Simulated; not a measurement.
# What HF and r²SCAN cost for CH7OSiTe

CH7OSiTe (SMILES C[TeH+]O[SiH3]) has 11 atoms, and is taken here with a charge of +1 and with spin multiplicity 1. A run at the r²SCAN-D4/def2-SVP level (107 basis functions) finished in 3.6 s, on 2 threads of an Intel Xeon at 2.5 GHz (Skylake/Cascade Lake).

Neighbour distances include: Te–O 1.89 Å, C–Te 2.14 Å, Si–O 1.73 Å, Te–H 1.63 Å. Single points, computed with an electronic-structure code. Each one ran with 2 threads of an Intel Xeon at 2.5 GHz (Skylake/Cascade Lake).

| Method | Basis | Energy (hartree) | Wall time | Notes |
| --- | --- | --- | --- | --- |
| r²SCAN-D4 | def2-SVP (107 functions) | −674.59499 | 3.6 s | no search from other starts; core potential |
| HF | STO-3G (53 functions) | −6947.84892 | 1.4 s |  |

No ratio is drawn from the two times, since the runs differ in settings.

The r²SCAN-D4/def2-SVP run was launched with `dft run input.yaml --threads 2 --pin off --max-ram 4350MiB --events-out events.jsonl --progress --plain --runs-dir runs`.

Each time is the wall time of a single run on a shared host, where other jobs can slow it. The program was a development build of December 2026, and later builds may differ in speed. Unless noted, its times include a search for a lower state from other starts. Results belong to these settings; their convergence is not shown here.
